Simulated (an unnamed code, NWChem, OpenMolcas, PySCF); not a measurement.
# What PBE and CCSD(T) cost for SiN2H6

SiN2H6 (SMILES NN[SiH3]) has 9 atoms, and is taken here as neutral and with spin multiplicity 1. A run at the CCSD(T)/6-311+G** level (110 basis functions) took 4.6 min in OpenMolcas, on 1 thread of an Arm Neoverse V2.

Neighbour distances: Si–N 1.71 Å, N–N 1.41 Å, Si–H 1.49 Å, N–H 1.00 to 1.01 Å. Single points, run with OpenMolcas 26.06. Settings: 6-311+G** (110 functions). Hardware for each run: 1 thread of an Arm Neoverse V2.

| Method | Energy (hartree) | Correlation energy (hartree) | HOMO–LUMO gap (eV) | Dipole (D) | Wall time | Notes |
| --- | --- | --- | --- | --- | --- | --- |
| PBE | −402.32567 | – | 4.88 | 0.45 | 50 s | also forces |
| SVWN5 | −400.52907 | – | 4.83 | 0.49 | 34 s | also forces |
| M06-L | −402.60012 | – | 5.72 | 0.46 | 69 s | also forces |
| r²SCAN | −402.52254 | – | 5.72 | 0.46 | 68 s | also forces |
| HF | −401.33423 | – | 12.21 | 0.59 | 14 s | also forces |
| B3LYP | −402.64552 | – | 6.51 | 0.50 | 51 s | also forces |
| BHLYP | −402.54872 | – | 8.82 | 0.57 | 58 s | also forces |
| PBE0 | −402.36197 | – | 6.96 | 0.51 | 52 s | also forces |
| B2PLYP | −402.37763 | – | – | – | 45 s | 7 frozen orbitals |
| MP2 | −401.81025 | −0.47602 | – | – | 12 s | 7 frozen orbitals |
| CCSD(T) | −401.86400 | −0.52977 | – | – | 4.6 min | 7 frozen orbitals; Cholesky decomposition |

At the same numerical settings on the same kind of machine, r²SCAN took about 1.4 times as long as PBE, and PBE0 about as long. No ratio to PBE is drawn for B2PLYP, MP2 or CCSD(T), since the runs differ in settings.

Another geometry was used too. Neighbour distances: Si–N 1.74 Å, N–N 1.41 Å, Si–H 1.48 to 1.49 Å, N–H 0.99 Å. Single point, run with PySCF 2.14.0. Settings: ADZP (135 functions); sfX2C; density fitting with cc-pvtz-jkfit. G₀W₀@HF result: HOMO–LUMO gap 10.38 eV.

The GW gap is that between quasiparticle levels.

Neighbour distances: Si–N 1.71 Å, N–N 1.41 Å, Si–H 1.49 Å, N–H 1.00 to 1.01 Å. Single points, run with NWChem 7.3.0. Settings: 6-311+G** (110 functions). Each run used 1 thread of an Intel Xeon Platinum 8488C (Sapphire Rapids).

| Method | Energy (hartree) | Correlation energy (hartree) | HOMO–LUMO gap (eV) | Dipole (D) | Notes |
| --- | --- | --- | --- | --- | --- |
| PBE | −402.32567 | – | 4.88 | 0.45 | also forces |
| HF | −401.33423 | – | 12.21 | 0.59 | also forces |
| B3LYP | −402.64552 | – | 6.51 | 0.50 | also forces |
| MP2 | −401.81025 | −0.47602 | – | – | 7 frozen orbitals; also forces |
| CCSD(T) | −401.86400 | −0.52977 | – | – | 7 frozen orbitals |

On like hardware and at like settings, B3LYP took about as long as PBE. No ratio to PBE is drawn for MP2 or CCSD(T), since the runs differ in settings. MP2 gives 90 % of the correlation energy of CCSD(T).

Another geometry was used too. Neighbour distances: Si–N 1.73 Å, N–N 1.41 Å, Si–H 1.49 to 1.50 Å, N–H 1.01 to 1.02 Å. Single points, computed with the unnamed code. Settings: def2-TZVP (135 functions). Each run used 1 thread of an Intel Xeon Platinum 8488C (Sapphire Rapids).

| Method | Energy (hartree) | Correlation energy (hartree) | Notes |
| --- | --- | --- | --- |
| PBE | −402.34012 | – |  |
| r²SCAN | −402.53707 | – |  |
| HF | −401.35150 | – |  |
| B3LYP | −402.65986 | – |  |
| MP2 | −401.89167 | −0.54016 | 7 frozen orbitals |

The CCSD(T)/6-311+G** (OpenMolcas) run was launched with `pymolcas run.input > run.log`.

Each time is the wall time of a single run on a host shared with other jobs, which makes it rough. The unnamed code was a development build of December 2026. Results belong to these settings; their convergence is not shown here.
